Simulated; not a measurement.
# Si2H4O at 6 levels of theory: results, times and hardware

Si2H4O has 7 atoms, and is taken here as neutral and with spin multiplicity 1. A run at the CCSD(T)/def2-TZVPP level (171 basis functions) needed 23 s, on 2 threads of an Arm Neoverse V1.

Neighbour distances: Si–Si 2.28 Å, Si–O 2.05 Å, Si–H 1.55 to 1.73 Å, O–H 0.97 to 0.98 Å. Single points, run with an electronic-structure code. Settings: def2-TZVPP (171 functions). Each one ran with 2 threads of an Arm Neoverse V1.

| Method | Energy (hartree) | Correlation energy (hartree) | HOMO–LUMO gap (eV) | Wall time | Notes |
| --- | --- | --- | --- | --- | --- |
| PBE-D4 | −656.20252 | – | – | 1.7 s |  |
| r²SCAN-D4 | −656.47611 | – | – | 3.9 s |  |
| B3LYP-D4 | −656.62382 | – | – | 2.4 s |  |
| PBE0-D4 | −656.24985 | – | 3.89 | 2.5 s |  |
| ωB97M-V | −656.50172 | – | – | 8.0 s |  |
| CCSD(T) | −655.54537 | −0.55081 | – | 23 s | 11 frozen orbitals |

On like hardware and at like settings, r²SCAN-D4 took about 2.3 times as long as PBE-D4, ωB97M-V about 4.7 times and CCSD(T) about 13 times.

The CCSD(T) run was launched with `dft run in.yaml --threads 2 --pin off --events-out ev --progress --plain --max-ram 4352MiB`.

Times are wall-clock times, each measured once on a host shared with other jobs, which makes it rough. The times of the program are those of a development build of December 2026. Unless noted, its times include a search for a lower state from other starts. Results belong to these settings; their convergence is not shown here.
